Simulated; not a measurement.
# CH3SSi at 6 levels of theory: results, times and hardware

CH3SSi has 6 atoms, and is taken here with a charge of +1 and with spin multiplicity 1. A run at the CCSD(T)/def2-TZVPP level (157 basis functions) took 12 s, on 2 threads of an Intel Xeon Platinum 8559C (Emerald Rapids).

Neighbour distances include: Si–S 2.20 Å, C–S 1.63 Å, Si–C 1.83 Å, Si–H 1.47 Å. Single points, computed with an electronic-structure code. Settings: def2-TZVPP (157 functions). Hardware for each run: 2 threads of an Intel Xeon Platinum 8559C (Emerald Rapids).

| Method | Energy (hartree) | Correlation energy (hartree) | HOMO–LUMO gap (eV) | Wall time | Notes |
| --- | --- | --- | --- | --- | --- |
| PBE-D4 | −726.93250 | – | – | 1.1 s |  |
| r²SCAN-D4 | −727.22193 | – | – | 2.6 s |  |
| B3LYP-D4 | −727.34451 | – | – | 1.7 s |  |
| PBE0-D4 | −726.99234 | – | 5.16 | 1.7 s |  |
| ωB97M-V | −727.23904 | – | – | 4.3 s |  |
| CCSD(T) | −726.29396 | −0.48585 | – | 12 s | 11 frozen orbitals |

With matching settings and hardware, r²SCAN-D4 took about 2.2 times as long as PBE-D4, ωB97M-V about 3.7 times and CCSD(T) about 10 times.

The CCSD(T) run was launched with `dft run in.yaml --threads 2 --pin off --events-out ev --progress --plain --max-ram 4352MiB`.

Times are wall-clock times, each measured once on a host shared with other jobs, which makes it rough. The times of the program are those of a development build of December 2026. Unless noted, its times include a search for a lower state from other starts. The results hold for the settings shown, and need not be converged.
